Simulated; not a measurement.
# Timings for BSiH3O: PBE and B3LYP

BSiH3O has 6 atoms, and is taken here as neutral and with spin multiplicity 1. A geometry optimisation at the B3LYP/6-31G* level (55 basis functions) took 29 s, on 1 thread of an Arm Neoverse V1. Every run below took under a minute.

Neighbour distances at the start include: Si–O 1.67 Å, B–Si 1.96 Å, B–O 1.41 Å, Si–H 1.49 Å. Geometry optimisation, computed with an electronic-structure code. Settings: 6-31G* (55 functions). B3LYP took 29 s on 1 thread of an Arm Neoverse V1. Result: energy −391.32909 hartree, dipole 2.29 D.

Neighbour distances at the start include: Si–O 1.75 Å, B–Si 1.90 Å, B–O 1.34 Å, Si–H 1.48 Å. Geometry optimisation, run with an electronic-structure code. Settings: def2-SVP (61 functions). PBE-D4 took 24 s on 2 threads of an Arm Neoverse V1. Result: energy −390.90035 hartree, dipole 2.16 D.

The B3LYP/6-31G* run was launched with `dft run input.yaml --threads 1 --pin off --max-ram 2048MiB --backend cpu --events-out ev --progress --plain --runs-dir out`.

Times are wall-clock times, each measured once on a host shared with other jobs, which makes it rough. The times of the program are those of a development build of December 2026. Unless noted, its times include a search for a lower state from other starts. The results hold for the settings shown, and need not be converged.
